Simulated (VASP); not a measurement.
# Pu at 3 levels of theory: results, times and hardware

The system is a crystal of composition Pu. A run at the r²SCAN level (1 atom, 15×15×15 k mesh) took 16 min in VASP, with 1 MPI rank on an AMD EPYC 7R13 (Zen 3).

Cell: 1 atom, space group Fm-3m, edges of 3.279 Å, angles of 60°, 24.93 Å³ per atom. Single points with populations, run with VASP 6.6.1. Settings: a 15×15×15 k mesh; spin-polarised.
- LDA (plane waves to 500 eV with PAW (Pu); also fields on a grid): 55 s with 1 MPI rank on an Intel Xeon Platinum 8375C (Ice Lake); no gap, pressure −7.6 GPa, net moment 5.12 μB
- PBE (plane waves to 500 eV with PAW (Pu); also fields on a grid): 44 s with 1 MPI rank on an Intel Xeon Platinum 8559C (Emerald Rapids); no gap, pressure 3.0 GPa, net moment 5.39 μB
- r²SCAN (plane waves to 800 eV with PAW (Pu)): 16 min with 1 MPI rank on an AMD EPYC 7R13 (Zen 3); no gap, pressure 5.2 GPa, net moment 5.57 μB

No ratio to PBE is drawn for r²SCAN, since the runs differ in hardware and settings. The time of r²SCAN includes a first step with PBE, which took 4.2 min.

Each step of the r²SCAN run was launched with `mpirun -np 1 vasp_std > vasp.out`.

Each time is the wall time of a single run on a shared host, where other jobs can slow it. Some runs may not have reached the lowest state. Results belong to these settings; their convergence is not shown here.
